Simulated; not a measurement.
How long does r²SCAN take for MgSiPBr?

MgSiPBr has 4 atoms, and is taken here as neutral and with spin multiplicity 1. A run at the r²SCAN-D4/def2-SVP level (86 basis functions) took 2.1 s, on 2 threads of an Arm Neoverse V1. Every run below took under ten seconds.

Neighbour distances: P–Br 2.32 Å, Mg–Br 2.91 Å, Si–P 2.17 Å, Mg–Si 2.51 Å. Single points, computed with an electronic-structure code. Each one ran with 2 threads of an Arm Neoverse V1.

Method     Basis                    Energy (hartree)  Wall time  Notes
r²SCAN-D4  def2-SVP (86 functions)  −3404.39501       2.1 s      no search from other starts
HF         STO-3G (45 functions)    −3364.19130       0.34 s

No cost ratio is given, since the runs differ in settings.

The r²SCAN-D4/def2-SVP run was launched with:
    dft run input.yaml --threads 2 --pin off --max-ram 4350MiB --events-out events.jsonl --progress --plain --runs-dir runs

Each time is the wall time of a single run on a host shared with other jobs, which makes it rough. The program was a development build of December 2026, and later builds may differ in speed. Unless noted, its times include a search for a lower state from other starts. Results belong to these settings; their convergence is not shown here.
